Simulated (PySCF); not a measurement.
CaH at 10 levels of theory: results, times and hardware

CaH (SMILES [CaH]) has 2 atoms, and is taken here as neutral and with spin multiplicity 4, which need not be its ground state. A run at the CCSDT/STO-3G level (14 basis functions) took 0.77 s in PySCF, on 1 thread of an Arm Neoverse V1. Every run below took under ten seconds.

Neighbour distances: Ca–H 1.99 Å. Single points, computed with PySCF 2.14.0. Settings: STO-3G (14 functions); unrestricted. Each run used 1 thread of an Arm Neoverse V1.

Method   Energy (hartree)  Correlation energy (hartree)  Dipole (D)  Wall time  Notes
PBE      −670.80238        –                             2.71        1.4 s
r²SCAN   −671.02506        –                             2.73        2.1 s
B3LYP    −671.04369        –                             2.67        1.5 s
M06-2X   −671.06516        –                             2.71        2.4 s
PBE0     −670.88279        –                             2.71        1.3 s
B2PLYP   −670.85560        –                             –           1.6 s      5 frozen orbitals
MP2      −670.33150        −0.00318                      –           0.75 s     5 frozen orbitals
CISD     −670.33193        −0.00362                      –           0.66 s     5 frozen orbitals
CCSD(T)  −670.33200        −0.00368                      –           0.79 s     5 frozen orbitals
CCSDT    −670.33200        −0.00369                      –           0.77 s     5 frozen orbitals

No ratio to PBE is drawn for the higher levels, because of a very short run.

The CCSDT run was launched with:
    OMP_NUM_THREADS=1 python input.py

Each time is the wall time of a single run on a shared host, where other jobs can slow it. The results hold for the settings shown, and need not be converged.
